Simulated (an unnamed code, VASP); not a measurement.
# How long does HSE06 take for C64N?

The system is a supercell of composition C64N with a charge of −1 per cell. A run at the HSE06 level (65 atoms, 1×1×1 shifted k mesh) took 12 s in the unnamed code, on one NVIDIA GB300 GPU and 8 threads of an Arm Neoverse V2.

Cell: 65 atoms, edges of 7.108 Å, angles of 90°, 5.52 Å³ per atom. Single points with forces, populations and analysis of states, computed with the unnamed code. Settings: a 1×1×1 shifted k mesh; no spin polarisation; symmetry off. Each one ran with one NVIDIA GB300 GPU and 8 threads of an Arm Neoverse V2.
- r²SCAN (plane waves to 500 eV with PAW): 4.1 s; gap 2.77 eV, largest force 0.589 eV/Å
- HSE06 (plane waves to 420 eV with PAW): 12 s; gap 3.73 eV, largest force 0.459 eV/Å

No cost ratio is given, since the runs differ in settings.

The cell is the same as above. Single points with forces and stress, run with VASP 6.6.1. Settings: plane waves to 520 eV with PAW (C, N); a 1×1×1 shifted k mesh; no spin polarisation; symmetry off. Hardware for each run: 1 MPI rank on an Intel Xeon Platinum 8259CL (Cascade Lake).
- PBEsol: largest force 0.406 eV/Å
- r²SCAN (also fields on a grid): largest force 0.891 eV/Å

The HSE06 run was launched with `dft run in.yaml --threads 8 --pin off --max-ram 76000MiB --runs-dir r --events-out ev --progress --plain --backend cuda --devices 0,`.

Times are wall-clock times, each measured once on a host shared with other jobs, which makes it rough. Other jobs may have used the GPU too. The times of the unnamed code are those of a development build of December 2026. Gaps lie between the cell's highest filled and lowest empty level on the k mesh. The 1×1×1 mesh is coarse, and a denser one would cost more. The results hold for the settings shown, and need not be converged.
